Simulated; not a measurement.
# Pd3Au at 3 levels of theory: results, times and hardware

Pd3Au has 4 atoms, and is taken here with a charge of +1 and with spin multiplicity 1. A run at the PBE0-D4/def2-TZVP level (160 basis functions) needed 9.5 s, on 2 threads of an AMD EPYC 7R13 (Zen 3), building on an earlier run.

Neighbour distances: Pd–Au 2.74 Å, Pd–Pd 2.64 Å. Single points, run with an electronic-structure code. Settings: def2-TZVP (160 functions); no search from other starts; core potential; started from an earlier run. Each run used 2 threads of an AMD EPYC 7R13 (Zen 3).

| Method | Energy (hartree) | HOMO–LUMO gap (eV) | Wall time |
| --- | --- | --- | --- |
| PBE-D4 | −519.37882 | – | 4.5 s |
| r²SCAN-D4 | −519.44595 | – | 11 s |
| PBE0-D4 | −519.20342 | 1.83 | 9.5 s |

No ratio to PBE-D4 is drawn for r²SCAN-D4 or PBE0-D4, because of a start from an earlier run.

The PBE0-D4 run was launched with `dft run in.yaml --threads 2 --pin off --events-out ev --progress --plain --max-ram 4352MiB`.

Each time is the wall time of a single run on a host shared with other jobs, which makes it rough. The times of the program are those of a development build of December 2026. The results hold for the settings shown, and need not be converged.
